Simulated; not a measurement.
# How long does PBE0 take for C4H6Te?

C4H6Te (SMILES CC1=CC[Te]1) has 11 atoms, and is taken here as neutral and with spin multiplicity 1. A geometry optimisation at the PBE0-D4/def2-TZVP level (210 basis functions) needed 29 s, on 4 threads of an Arm Neoverse V2. Every run below took under a minute.

Neighbour distances at the start: C–Te 2.16 to 2.23 Å, C–C 1.35 to 1.50 Å, C–H 1.11 Å. Geometry optimisation, run with an electronic-structure code. Settings: def2-TZVP (210 functions); core potential. PBE0-D4 took 29 s on 4 threads of an Arm Neoverse V2. Result: energy −423.89875 hartree, dipole 1.23 D.

Neighbour distances at the start: C–Te 2.00 to 2.16 Å, C–C 1.37 to 1.57 Å, C–H 1.06 to 1.18 Å. Geometry optimisation, run with an electronic-structure code. Settings: def2-SVP (112 functions); core potential. PBE-D4 took 22 s on 4 threads of an Arm Neoverse V2. Result: energy −423.68154 hartree, dipole 0.97 D.

The PBE0-D4/def2-TZVP run was launched with `dft run in.yaml --threads 4 --pin off --events-out ev --progress --plain --max-ram 10444MiB`.

Times are wall-clock times, each measured once on a host shared with other jobs, which makes it rough. The program was a development build of December 2026, and later builds may differ in speed. Unless noted, its times include a search for a lower state from other starts. Results belong to these settings; their convergence is not shown here.
